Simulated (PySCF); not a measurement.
# What KT3 and MP2 cost for BPH4F2

BPH4F2 (SMILES [BH3-][PH+](F)F) has 8 atoms, and is taken here as neutral and with spin multiplicity 1. A run at the MP2/Roos-DZ level (132 basis functions) took 15 s in PySCF, on 1 thread of an Arm Neoverse V2. Every run below took under a minute.

Neighbour distances: P–F 1.58 Å, B–P 1.84 Å, P–H 1.41 Å, B–H 1.21 to 1.22 Å. NMR calculations, computed with PySCF 2.14.0 (with in-house routines). Settings: density fitting. Each one ran with 1 thread of an Intel Xeon Platinum 8259CL (Cascade Lake).

| Method | Basis | Mean H shielding (ppm) | HOMO–LUMO gap (eV) | Wall time | Notes |
| --- | --- | --- | --- | --- | --- |
| KT3 | pcSseg-2 (207 functions) | 28.54 | 6.56 | 27 s |  |
| PBE0 | pcSseg-1 (95 functions) | 28.63 | 9.27 | 5.2 s | continuum solvent, water |

No cost ratio is given, since the runs differ in settings.

Another geometry was used too. Neighbour distances: P–F 1.60 Å, B–P 1.89 Å, P–H 1.40 Å, B–H 1.18 to 1.19 Å. The geometry need not be a minimum. Single point, computed with PySCF 2.14.0. Settings: Roos-DZ (132 functions). MP2 (8 frozen orbitals) took 15 s on 1 thread of an Arm Neoverse V2. Result: energy −567.47697 hartree, correlation energy −0.71152 hartree.

The MP2/Roos-DZ run was launched with `OMP_NUM_THREADS=1 python input.py`.

Times are wall-clock times, each measured once on a shared host, where other jobs can slow it. The results hold for the settings shown, and need not be converged.
